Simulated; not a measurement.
# The cost of calculations on Na2BrCl

The system is a periodic cell of composition Na2BrCl. A run at the HSE06 level (64 atoms, 1×1×1 k mesh) finished in 14 s, on one NVIDIA GB200 GPU and 8 threads of an Arm Neoverse V2. Every run below took under a minute.

Cell: 64 atoms, space group P1, edges of 11.541 Å, angles of 90°, 24.02 Å³ per atom. Single point with forces, populations and analysis of states, computed with an electronic-structure code. Settings: plane waves to 420 eV with PAW; a 1×1×1 k mesh; no spin polarisation. HSE06 took 14 s on one NVIDIA GB200 GPU and 8 threads of an Arm Neoverse V2. Result: gap 5.71 eV, largest force 0.011 eV/Å.

Starting cell: 64 atoms, space group P1, edges of 11.527 Å, angles of 90°, 23.93 Å³ per atom. Relaxation of the atoms and part of the cell, run with an electronic-structure code. Further output: populations. Settings: plane waves to 420 eV with PAW; a 1×1×1 shifted k mesh; no spin polarisation; symmetry off. PBEsol took 3.7 s on one NVIDIA GB200 GPU and 8 threads of an Arm Neoverse V2. Result: relaxed volume 24.02 Å³/atom, gap 4.88 eV.

The HSE06 run was launched with `dft run in.yaml --threads 8 --pin off --max-ram 118750MiB --runs-dir r --events-out ev --progress --plain --backend cuda --devices 0, --max-vram 170GiB`.

Each time is the wall time of a single run on a host shared with other jobs, which makes it rough. Other jobs may have used the GPU too. The times of the program are those of a development build of December 2026. Gaps are read on the k mesh, which can miss the band edges. The results hold for the settings shown, and need not be converged.
